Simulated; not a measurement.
# What PBE and r²SCAN cost for HgI

The system is a crystal of composition HgI. A relaxation of cell and atoms at the r²SCAN level (6 atoms, 6×6×2 k mesh) needed 6.2 min, on 1 thread of an Intel Xeon Platinum 8259CL (Cascade Lake). Every run below took under ten minutes.

Starting cell: 6 atoms, space group P3_121, edges of 4.687, 4.687 and 10.412 Å, angles of 90°, 90° and 120°, 33.01 Å³ per atom. Relaxation of cell and atoms, run with an electronic-structure code. Settings: plane waves to 500 eV with PAW; a 6×6×2 k mesh; no spin polarisation. r²SCAN took 6.2 min on 1 thread of an Intel Xeon Platinum 8259CL (Cascade Lake). Result: relaxed volume 36.49 Å³/atom, no gap.

Starting cell: 6 atoms, space group P3_121, edges of 4.725, 4.725 and 11.948 Å, angles of 90°, 90° and 120°, 38.50 Å³ per atom. Relaxation of cell and atoms, computed with an electronic-structure code. Further output: fields on a grid. Settings: plane waves to 420 eV with PAW; a 12×12×4 k mesh; no spin polarisation. PBE took 3.7 min on 1 thread of an AMD EPYC 9R45 (Zen 5). Result: relaxed volume 39.05 Å³/atom, no gap.

The r²SCAN run was launched with `dft run input.yaml --threads 1 --pin off --max-ram 2560MiB --backend cpu --events-out ev --progress --plain --runs-dir out`.

Each time is the wall time of a single run on a shared host, where other jobs can slow it. The times of the program are those of a development build of December 2026. Results belong to these settings; their convergence is not shown here.
